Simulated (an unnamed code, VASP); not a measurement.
# What PBE and r²SCAN cost for NaPrS2

The system is a crystal of composition NaPrS2. A run at the r²SCAN level (8 atoms, 5×5×4 k mesh) took 1.9 h in VASP, with 1 MPI rank on an Intel Xeon (Emerald Rapids).

Cell: 8 atoms, space group P4/mmm, edges of 5.870, 8.301 and 5.640 Å, angles of 90°, 90° and 45°, 24.29 Å³ per atom. Single point with forces, stress, populations and fields on a grid, run with VASP 6.6.1. Settings: plane waves to 800 eV with PAW (Na_pv, Pr, S); a 5×5×4 k mesh; spin-polarised. r²SCAN took 1.9 h with 1 MPI rank on an Intel Xeon (Emerald Rapids). Result: no gap, pressure −1.5 GPa.

The time of r²SCAN includes a first step with PBE, which took 71 min.

Another cell: 4 atoms, edges of 4.167, 4.167 and 5.596 Å, angles of 90°, 90° and 90.4°, 24.29 Å³ per atom. Single point with forces, stress, DOS, populations and fields on a grid, computed with the unnamed code. Settings: plane waves to 420 eV with PAW; a 4×4×2 k mesh; no spin polarisation; PBE. Result: no gap, pressure −2.7 GPa.

Each step of the r²SCAN run was launched with `mpirun -np 1 vasp_std > vasp.out`.

Times are wall-clock times, each measured once on a host shared with other jobs, which makes it rough. The unnamed code was a development build of December 2026. The 4×4×2 mesh is coarse. Some runs may not have reached the lowest state. Results belong to these settings; their convergence is not shown here.
